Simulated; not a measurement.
# How long does CCSD(T) take for As2Se3?

As2Se3 has 5 atoms, and is taken here as neutral and with spin multiplicity 1. A run at the CCSD(T)/def2-SVP level (160 basis functions) finished in 66 s, on 4 threads of an Arm Neoverse V1, building on an earlier run.

Neighbour distances: As–Se 2.18 to 2.71 Å. Single points, run with an electronic-structure code. Settings: no search from other starts; started from an earlier run. Hardware for each run: 4 threads of an Arm Neoverse V1.

| Method | Basis | Energy (hartree) | Correlation energy (hartree) | HOMO–LUMO gap (eV) | Dipole (D) | Wall time | Notes |
| --- | --- | --- | --- | --- | --- | --- | --- |
| PBE-D4 | def2-TZVP (240 functions) | −11674.80929 | – | 1.16 | 2.22 | 4.6 s | also forces |
| r²SCAN-D4 | def2-TZVP (240 functions) | −11676.48072 | – | 1.26 | – | 8.5 s |  |
| BHLYP-D4 | def2-TZVP (240 functions) | −11676.44804 | – | 3.95 | – | 11 s |  |
| PBE0-D4 | def2-TZVP (240 functions) | −11675.13759 | – | 2.54 | – | 13 s |  |
| r²SCAN0-D4 | def2-TZVP (240 functions) | −11676.41376 | – | 2.61 | – | 15 s |  |
| CCSD(T) | def2-SVP (160 functions) | −11667.73594 | −1.19963 | – | – | 66 s | 45 frozen orbitals |

No ratio to PBE-D4/def2-TZVP is drawn for the higher levels, since the runs differ in settings.

The CCSD(T)/def2-SVP run was launched with `dft run in.yaml --threads 4 --pin off --events-out ev --progress --plain --max-ram 4787MiB`.

Times are wall-clock times, each measured once on a shared host, where other jobs can slow it. The times of the program are those of a development build of December 2026. The results hold for the settings shown, and need not be converged.
